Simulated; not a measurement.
# How long does RPA@HF take for CH9N3Si?

CH9N3Si has 14 atoms, and is taken here with a charge of +1 and with spin multiplicity 2. A run at the RPA@HF/cc-pVTZ-DK level (280 basis functions) needed 15 s, on 4 threads of an Intel Xeon at 2.8 GHz. Every run below took under a minute.

Neighbour distances: Si–N 1.54 to 1.85 Å, Si–C 1.88 Å, N–H 0.95 to 1.18 Å, C–H 0.97 to 1.29 Å. The geometry need not be a minimum. Single point, run with an electronic-structure code. Settings: cc-pVTZ-DK (280 functions); unrestricted. RPA@HF (9 frozen orbitals) took 15 s on 4 threads of an Intel Xeon at 2.8 GHz. Result: energy −497.00992 hartree, correlation energy −1.10165 hartree.

Another geometry was used too. Neighbour distances: Si–N 1.69 to 1.79 Å, Si–C 1.86 Å, N–H 0.92 to 1.01 Å, C–H 1.04 to 1.12 Å. The geometry need not be a minimum. Single point with forces, computed with an electronic-structure code. Settings: 6-31G (67 functions); restricted open-shell. RPBE took 3.6 s on 4 threads of an Intel Xeon at 2.8 GHz. Result: energy −496.90238 hartree.

The RPA@HF/cc-pVTZ-DK run was launched with `dft run in.yaml --threads 4 --pin off --events-out ev --progress --plain --max-ram 10444MiB`.

Times are wall-clock times, each measured once on a shared host, where other jobs can slow it. The times of the program are those of a development build of December 2026. Unless noted, its times include a search for a lower state from other starts. Results belong to these settings; their convergence is not shown here.
